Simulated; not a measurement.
# How long does r²SCAN take for La2Hf6O15?

The system is a periodic cell of composition La2Hf6O15. A relaxation of cell and atoms at the r²SCAN level (23 atoms, 2×4×4 k mesh) took 2.7 min, on 8 threads of an Intel Xeon 6975P-C (Granite Rapids).

Starting cell: 23 atoms, space group Cmm2, edges of 10.064, 5.032 and 5.032 Å, angles of 90°, 11.08 Å³ per atom. Relaxations of cell and atoms, run with an electronic-structure code. Settings: a 2×4×4 k mesh; no spin polarisation.
- PBE (plane waves to 420 eV with PAW (an earlier set)): 2.9 min on 10 threads of an Intel Xeon at 2.6 GHz (Ice Lake); relaxed volume 12.68 Å³/atom, gap 3.19 eV
- PBEsol (plane waves to 420 eV with PAW (an earlier set)): 2.5 min on 10 threads of an Intel Xeon at 2.6 GHz (Ice Lake); relaxed volume 12.25 Å³/atom, gap 3.18 eV
- r²SCAN (plane waves to 500 eV with PAW (an earlier set)): 2.7 min on 8 threads of an Intel Xeon 6975P-C (Granite Rapids); relaxed volume 12.42 Å³/atom, gap 3.56 eV

No ratio to PBE is drawn for r²SCAN, since the runs differ in hardware and settings.

The r²SCAN run was launched with `dft run input.yaml --threads 8 --pin off --max-ram 24576MiB --backend cpu --events-out ev --progress --plain --runs-dir out`.

Times are wall-clock times, each measured once on a host shared with other jobs, which makes it rough. The program was a development build of December 2026, and later builds may differ in speed. Gaps are read on the k mesh, which can miss the band edges. The results hold for the settings shown, and need not be converged.
